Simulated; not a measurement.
# What BLYP and CCSD(T) cost for C4H7FO

C4H7FO (SMILES CC1(F)CCO1) has 13 atoms, and is taken here as neutral and with spin multiplicity 1. A run at the CCSD(T)/def2-TZVPP level (284 basis functions) finished in 6.4 min, on 4 threads of an Arm Neoverse V2. Every run below took under ten minutes.

Neighbour distances: C–F 1.38 Å, C–O 1.41 to 1.44 Å, C–C 1.50 to 1.53 Å, C–H 1.09 Å. Single points, computed with an electronic-structure code. Each one ran with 4 threads of an Arm Neoverse V2.

| Method | Basis | Energy (hartree) | Correlation energy (hartree) | HOMO–LUMO gap (eV) | Dipole (D) | Wall time | Notes |
| --- | --- | --- | --- | --- | --- | --- | --- |
| BLYP-D4 | def2-TZVPP (284 functions) | −331.73234 | – | 6.78 | – | 2.4 s |  |
| revPBE-D4 | def2-TZVPP (284 functions) | −331.74258 | – | 6.90 | – | 2.5 s |  |
| B97M-V | def2-TZVPP (284 functions) | −331.76452 | – | 7.54 | – | 11 s |  |
| r²SCAN-D4 | def2-TZVPP (284 functions) | −331.64667 | – | 7.92 | 2.53 | 6.0 s | also forces |
| HSE06-D4 | def2-TZVPP (284 functions) | −331.44471 | – | 8.54 | – | 3.7 s |  |
| PBE0-D4 | def2-TZVPP (284 functions) | −331.46204 | – | 9.32 | – | 3.4 s |  |
| ωB97X-V | def2-TZVPP (284 functions) | −331.72087 | – | 13.64 | – | 8.5 s |  |
| PBE-QIDH | def2-TZVPP (284 functions) | −331.40940 | – | – | – | 7.5 s | 6 frozen orbitals |
| MP2 | def2-QZVPP (552 functions) | −331.21418 | −1.24074 | – | – | 34 s | 6 frozen orbitals |
| RPA@PBE | def2-TZVPP (284 functions) | −331.72906 | −1.83664 | – | – | 7.5 s | 6 frozen orbitals |
| CCSD(T) | def2-TZVPP (284 functions) | −331.19636 | −1.23769 | – | – | 6.4 min | 6 frozen orbitals |

At the same numerical settings on the same kind of machine, PBE-QIDH/def2-TZVPP took about 3.1 times as long as BLYP-D4/def2-TZVPP, RPA@PBE/def2-TZVPP about 3.1 times and CCSD(T)/def2-TZVPP about 160 times. No ratio to BLYP-D4/def2-TZVPP is drawn for r²SCAN-D4/def2-TZVPP or MP2/def2-QZVPP, since the runs differ in settings.

The CCSD(T)/def2-TZVPP run was launched with `dft run in.yaml --threads 4 --pin off --events-out ev --progress --plain --max-ram 10444MiB`.

Times are wall-clock times, each measured once on a host shared with other jobs, which makes it rough. The times of the program are those of a development build of December 2026. Unless noted, its times include a search for a lower state from other starts. Results belong to these settings; their convergence is not shown here.
